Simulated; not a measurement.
# Timings for C2H3BF: r²SCAN, MP2 and more

C2H3BF (SMILES C=C[B]F) has 7 atoms, and is taken here as neutral and with spin multiplicity 2. A run at the MP2/def2-TZVPP level (166 basis functions) needed 10 s, on 1 thread of an Arm Neoverse V1. Every run below took under a minute.

Neighbour distances: B–F 1.32 Å, C–C 1.34 Å, B–C 1.55 Å, C–H 1.09 Å. Single points, run with an electronic-structure code. Settings: unrestricted. Each run used 1 thread of an Arm Neoverse V1.
- PBE0 (def2-TZVPD, 178 functions; also forces): 11 s; energy −202.51710 hartree, dipole 1.94 D
- MP2 (def2-TZVPP, 166 functions; 4 frozen orbitals): 10 s; energy −202.29686 hartree, correlation energy −0.63022 hartree
- CCSD(T) (def2-SVP, 71 functions; 4 frozen orbitals): 12 s; energy −201.97732 hartree, correlation energy −0.55107 hartree

No ratio to PBE0/def2-TZVPD is drawn for MP2/def2-TZVPP or CCSD(T)/def2-SVP, since the runs differ in settings.

Another geometry was used too. Neighbour distances: B–F 1.30 Å, C–C 1.36 Å, B–C 1.47 Å, C–H 1.07 to 1.09 Å. Single point, computed with an electronic-structure code. Settings: def2-SVP (71 functions); unrestricted; no search from other starts. r²SCAN-D4 took 3.6 s on 1 thread of an Arm Neoverse V1. Result: energy −202.39720 hartree.

The MP2/def2-TZVPP run was launched with `dft run input.yaml --threads 1 --pin off --max-ram 2610MiB --events-out events.jsonl --progress --plain --runs-dir runs`.

Times are wall-clock times, each measured once on a host shared with other jobs, which makes it rough. The program was a development build of December 2026, and later builds may differ in speed. Unless noted, its times include a search for a lower state from other starts. The results hold for the settings shown, and need not be converged.
